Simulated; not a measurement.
# Timings for SnSi2H3OBr: HF and r²SCAN

SnSi2H3OBr (SMILES [Br][Sn]1=[SiH]O[SiH2]1) has 8 atoms, and is taken here as neutral and with spin multiplicity 1. A run at the r²SCAN-D4/def2-SVP level (123 basis functions) needed 3.0 s, on 2 threads of an Intel Xeon Platinum 8259CL (Cascade Lake). Every run below took under ten seconds.

Neighbour distances: Sn–Br 2.55 Å, Sn–Si 2.67 to 2.74 Å, Si–O 1.59 to 1.73 Å, Si–H 1.47 Å. Single points, computed with an electronic-structure code. Each one ran with 2 threads of an Intel Xeon Platinum 8259CL (Cascade Lake).

| Method | Basis | Energy (hartree) | HOMO–LUMO gap (eV) | Wall time | Notes |
| --- | --- | --- | --- | --- | --- |
| r²SCAN-D4 | def2-SVP (123 functions) | −3443.96890 | 1.54 | 3.0 s | no search from other starts; core potential |
| HF | STO-3G (71 functions) | −9154.81444 | – | 1.3 s |  |

No ratio is drawn from the two times, since the runs differ in settings.

The r²SCAN-D4/def2-SVP run was launched with `dft run input.yaml --threads 2 --pin off --max-ram 4350MiB --events-out events.jsonl --progress --plain --runs-dir runs`.

Each time is the wall time of a single run on a shared host, where other jobs can slow it. The program was a development build of December 2026, and later builds may differ in speed. Unless noted, its times include a search for a lower state from other starts. The results hold for the settings shown, and need not be converged.
